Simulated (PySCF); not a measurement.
# The cost of calculations on HgNH3

HgNH3 has 5 atoms, and is taken here with a charge of +2 and with spin multiplicity 1. A run at the ωB97X level (61 basis functions) took 3.0 s in PySCF, on 2 threads of an Intel Xeon Platinum 8259CL (Cascade Lake), building on an earlier run. Every run below took under ten seconds.

Neighbour distances: Hg–N 2.13 Å, N–H 1.04 Å. Single points with forces, computed with PySCF 2.14.0. Settings: Hg def2-SVP with ECP60, N def2-SVP, H def2-SVP (61 functions); density fitting; started from an earlier run. Each one ran with 2 threads of an Intel Xeon Platinum 8259CL (Cascade Lake).

| Method | Energy (hartree) | HOMO–LUMO gap (eV) | Wall time |
| --- | --- | --- | --- |
| PBE | −209.13973 | 4.16 | 2.7 s |
| ωB97X | −209.19763 | 11.09 | 3.0 s |

No cost ratio is given, because of a start from an earlier run.

The ωB97X run was launched with `OMP_NUM_THREADS=2 python run.py`.

Each time is the wall time of a single run on a shared host, where other jobs can slow it. The results hold for the settings shown, and need not be converged.
